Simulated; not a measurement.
# Be7O7 at 9 levels of theory: results, times and hardware

Be7O7 has 14 atoms, and is taken here as neutral and with spin multiplicity 1. A run at the CCSD(T)/def2-SVP level (161 basis functions) took 66 s, on 4 threads of an Intel Xeon Platinum 8581C (Emerald Rapids), building on an earlier run. Every run below took under five minutes.

Neighbour distances: Be–O 1.39 to 1.57 Å. Single points, computed with an electronic-structure code. Settings: no search from other starts. Hardware for each run: 4 threads of an Intel Xeon Platinum 8581C (Emerald Rapids).

| Method | Basis | Energy (hartree) | Correlation energy (hartree) | HOMO–LUMO gap (eV) | Wall time | Notes |
| --- | --- | --- | --- | --- | --- | --- |
| LDA | def2-TZVP (350 functions) | −625.71438 | – | 1.40 | 2.8 s | started from an earlier run |
| PBE-D4 | def2-TZVP (350 functions) | −630.08098 | – | 1.35 | 3.3 s | started from an earlier run |
| r²SCAN-D4 | def2-TZVP (350 functions) | −630.53302 | – | 1.97 | 5.5 s | started from an earlier run |
| HF | 6-31G (126 functions) | −627.15410 | – | 10.35 | 0.95 s |  |
| B3LYP-D4 | 6-31G (126 functions) | −630.55829 | – | 3.30 | 1.9 s |  |
| PBE0-D4 | def2-TZVP (350 functions) | −630.09488 | – | 3.46 | 8.0 s | started from an earlier run |
| MP2 | def2-TZVP (350 functions) | −629.66851 | −2.11998 | – | 10 s | 7 frozen orbitals; started from an earlier run |
| RPA@PBE | def2-TZVP (350 functions) | −630.68657 | −3.26235 | – | 15 s | 7 frozen orbitals; started from an earlier run |
| CCSD(T) | def2-SVP (161 functions) | −628.28217 | −1.53820 | – | 66 s | 7 frozen orbitals; started from an earlier run |

No ratio to PBE-D4/def2-TZVP is drawn for the higher levels, because of different settings or a start from an earlier run.

The CCSD(T)/def2-SVP run was launched with `dft run in.yaml --threads 4 --pin off --events-out ev --progress --plain --max-ram 4787MiB`.

Each time is the wall time of a single run on a shared host, where other jobs can slow it. The times of the program are those of a development build of December 2026. The results hold for the settings shown, and need not be converged.
